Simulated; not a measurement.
# La3Hg: results and run times by method

The system is a crystal of composition La3Hg. A run at the r²SCAN level (8 atoms, 6×6×6 k mesh) finished in 76 s, on 2 threads of an Arm Neoverse V1. Every run below took under five minutes.

Cell: 8 atoms, space group P6_3/mmc, edges of 7.242, 7.242 and 5.546 Å, angles of 90°, 90° and 120°, 31.49 Å³ per atom. Single points with forces, stress, Bader charges and fields on a grid, computed with an electronic-structure code. Settings: a 6×6×6 k mesh; no spin polarisation. Each one ran with 2 threads of an Arm Neoverse V1.
- LDA (plane waves to 420 eV with PAW): 34 s; no gap, pressure −3.9 GPa, largest force 0.011 eV/Å
- r²SCAN (plane waves to 500 eV with PAW): 76 s; no gap, pressure 0.1 GPa, largest force 0.046 eV/Å

No cost ratio is given, since the runs differ in settings.

The r²SCAN run was launched with `dft run input.yaml --threads 2 --pin off --max-ram 4096MiB --backend cpu --events-out ev --progress --plain --runs-dir out`.

Each time is the wall time of a single run on a host shared with other jobs, which makes it rough. The program was a development build of December 2026, and later builds may differ in speed. Results belong to these settings; their convergence is not shown here.
